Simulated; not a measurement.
# What PBE and r²SCAN cost for BaCd3S4

The system is a crystal of composition BaCd3S4. A run at the r²SCAN level (8 atoms, 6×6×6 k mesh) took 20 s, on 2 threads of an Arm Neoverse V2. Every run below took under a minute.

Cell: 8 atoms, space group I4/mmm, edges of 6.886 Å, angles of 129.3°, 129.3° and 74.5°, 23.83 Å³ per atom. Single points with forces and stress, run with an electronic-structure code. Settings: a 6×6×6 k mesh; no spin polarisation. Each run used 2 threads of an Arm Neoverse V2.

| Method | Basis | Gap (eV) | Pressure (GPa) | Largest force (eV/Å) | Wall time | Notes |
| --- | --- | --- | --- | --- | --- | --- |
| PBE | PAW, 420 eV | 0.03 | 1.1 | 0.039 | 11 s | also bands on a path |
| r²SCAN | PAW, 500 eV | 0.48 | 0.0 | 0.002 | 20 s |  |

No cost ratio is given, since the runs differ in settings.

The r²SCAN run was launched with `dft run input.yaml --threads 2 --pin off --max-ram 3686MiB --backend cpu --events-out ev --progress --plain --runs-dir out`.

Each time is the wall time of a single run on a shared host, where other jobs can slow it. The times of the program are those of a development build of December 2026. Gaps are read on the k mesh, which can miss the band edges. Results belong to these settings; their convergence is not shown here.
